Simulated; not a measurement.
# Timings for BaBrCl: PBE and r²SCAN

The system is a crystal of composition BaBrCl. A relaxation of cell and atoms at the r²SCAN+rVV10 level (6 atoms, 6×6×4 k mesh) took 90 s, on 2 threads of an Arm Neoverse V1.

Starting cell: 6 atoms, space group P4/nmm, edges of 4.783, 4.783 and 8.073 Å, angles of 90°, 30.78 Å³ per atom. Relaxation of cell and atoms, run with an electronic-structure code. Settings: plane waves to 500 eV with PAW; a 6×6×4 k mesh; no spin polarisation. r²SCAN+rVV10 took 90 s on 2 threads of an Arm Neoverse V1. Result: relaxed volume 31.56 Å³/atom, gap 4.66 eV.

Starting cell: 6 atoms, space group P4/nmm, edges of 4.923, 4.923 and 8.217 Å, angles of 90°, 33.19 Å³ per atom. Relaxation of cell and atoms, run with an electronic-structure code. Settings: plane waves to 420 eV with PAW; a 6×6×4 k mesh; no spin polarisation. PBE took 40 s on 1 thread of an Intel Xeon Platinum 8488C (Sapphire Rapids). Result: relaxed volume 33.15 Å³/atom, gap 4.41 eV.

The r²SCAN+rVV10 run was launched with `dft run input.yaml --threads 2 --pin off --max-ram 2211MiB --backend cpu --events-out ev --progress --plain --runs-dir out`.

Each time is the wall time of a single run on a host shared with other jobs, which makes it rough. The program was a development build of December 2026, and later builds may differ in speed. Gaps are read on the k mesh, which can miss the band edges. Results belong to these settings; their convergence is not shown here.
